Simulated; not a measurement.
# Ga2H4O5 at 3 levels of theory: results, times and hardware

Ga2H4O5 has 11 atoms, and is taken here with a charge of +1 and with spin multiplicity 2. A run at the PBE0-D4/def2-TZVP level (275 basis functions) finished in 23 s, on 4 threads of an Arm Neoverse V2. Every run below took under a minute.

Neighbour distances: Ga–O 1.78 to 2.05 Å, O–O 1.43 Å, O–H 0.96 to 0.99 Å. Single points, run with an electronic-structure code. Settings: def2-TZVP (275 functions); unrestricted; no search from other starts. Each one ran with 4 threads of an Arm Neoverse V2.
- PBE-D4 (started from an earlier run): 8.5 s; energy −4227.20059 hartree
- B97M-V (started from an earlier run): 30 s; energy −4227.29064 hartree
- PBE0-D4: 23 s; energy −4227.24027 hartree

No ratio to PBE-D4 is drawn for B97M-V or PBE0-D4, because of different settings or a start from an earlier run.

The PBE0-D4 run was launched with `dft run in.yaml --threads 4 --pin off --events-out ev --progress --plain --max-ram 4787MiB`.

Times are wall-clock times, each measured once on a shared host, where other jobs can slow it. The times of the program are those of a development build of December 2026. The results hold for the settings shown, and need not be converged.
